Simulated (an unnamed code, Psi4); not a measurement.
# CH3BF2Se: results and run times by method

CH3BF2Se (SMILES C[Se]B(F)F) has 8 atoms, and is taken here as neutral and with spin multiplicity 1. A run at the CCSD(T)/def2-TZVPP level (214 basis functions) took 2.2 min in the unnamed code, on 4 threads of an Arm Neoverse V1.

Neighbour distances: C–Se 1.95 Å, B–Se 1.93 Å, B–F 1.32 Å, C–H 1.09 Å. Single points, run with the unnamed code. Hardware for each run: 4 threads of an Arm Neoverse V1.

| Method | Basis | Energy (hartree) | Correlation energy (hartree) | HOMO–LUMO gap (eV) | Dipole (D) | Wall time | Notes |
| --- | --- | --- | --- | --- | --- | --- | --- |
| LDA | def2-TZVPP (214 functions) | −2660.92287 | – | 5.14 | – | 1.5 s |  |
| revPBE-D4 | def2-TZVPP (214 functions) | −2665.98977 | – | 5.26 | – | 1.6 s |  |
| B97M-V | def2-TZVPP (214 functions) | −2665.76593 | – | 5.81 | – | 7.5 s |  |
| r²SCAN-D4 | def2-TZVPP (214 functions) | −2666.13216 | – | 5.81 | 2.04 | 3.6 s | also forces |
| HSE06-D4 | def2-TZVPP (214 functions) | −2665.70056 | – | 6.51 | – | 2.7 s |  |
| PBE0-D4 | def2-TZVPP (214 functions) | −2665.70978 | – | 7.29 | – | 2.3 s |  |
| ωB97X-V | def2-TZVPP (214 functions) | −2665.95634 | – | 11.60 | – | 6.0 s |  |
| PBE-QIDH | def2-TZVPP (214 functions) | −2665.35800 | – | – | – | 4.4 s | 13 frozen orbitals |
| MP2 | def2-QZVPP (407 functions) | −2664.75215 | −1.40677 | – | – | 17 s | 13 frozen orbitals |
| RPA@PBE | def2-TZVPP (214 functions) | −2664.81524 | −1.59318 | – | – | 4.2 s | 13 frozen orbitals |
| CCSD(T) | def2-TZVPP (214 functions) | −2664.37929 | −1.09292 | – | – | 2.2 min | 13 frozen orbitals |

At the same numerical settings on the same kind of machine, PBE-QIDH/def2-TZVPP took about 2.9 times as long as LDA/def2-TZVPP, RPA@PBE/def2-TZVPP about 2.7 times and CCSD(T)/def2-TZVPP about 85 times. No ratio to LDA/def2-TZVPP is drawn for r²SCAN-D4/def2-TZVPP or MP2/def2-QZVPP, since the runs differ in settings.

Neighbour distances: C–Se 1.95 Å, B–Se 1.93 Å, B–F 1.32 Å, C–H 1.09 Å. Single points, run with Psi4 1.11. Settings: density fitting. Each run used 2 threads of an Intel Xeon Platinum 8259CL (Cascade Lake).

| Method | Basis | Energy (hartree) | Correlation energy (hartree) | HOMO–LUMO gap (eV) | Dipole (D) | Notes |
| --- | --- | --- | --- | --- | --- | --- |
| PBE-D4 | def2-TZVPP (214 functions) | −2665.62222 | – | 5.23 | 1.98 |  |
| r²SCAN-D4 | def2-TZVPP (214 functions) | −2666.13183 | – | 5.81 | 2.04 |  |
| B3LYP-D4 | def2-TZVPP (214 functions) | −2666.31433 | – | 6.78 | 2.03 |  |
| MP2 | def2-QZVPP (407 functions) | −2664.75164 | −1.40637 | – | – | 13 frozen orbitals; density fitting for correlation |
| CCSD(T) | def2-TZVPP (214 functions) | −2664.37999 | −1.09371 | – | – | 13 frozen orbitals; density fitting for correlation |

No ratio to PBE-D4/def2-TZVPP is drawn for the higher levels, since the runs differ in settings.

The CCSD(T)/def2-TZVPP (unnamed code) run was launched with `dft run in.yaml --threads 4 --pin off --events-out ev --progress --plain --max-ram 10444MiB`.

Times are wall-clock times, each measured once on a shared host, where other jobs can slow it. The times of the unnamed code are those of a development build of December 2026. Unless noted, its times include a search for a lower state from other starts. Results belong to these settings; their convergence is not shown here.
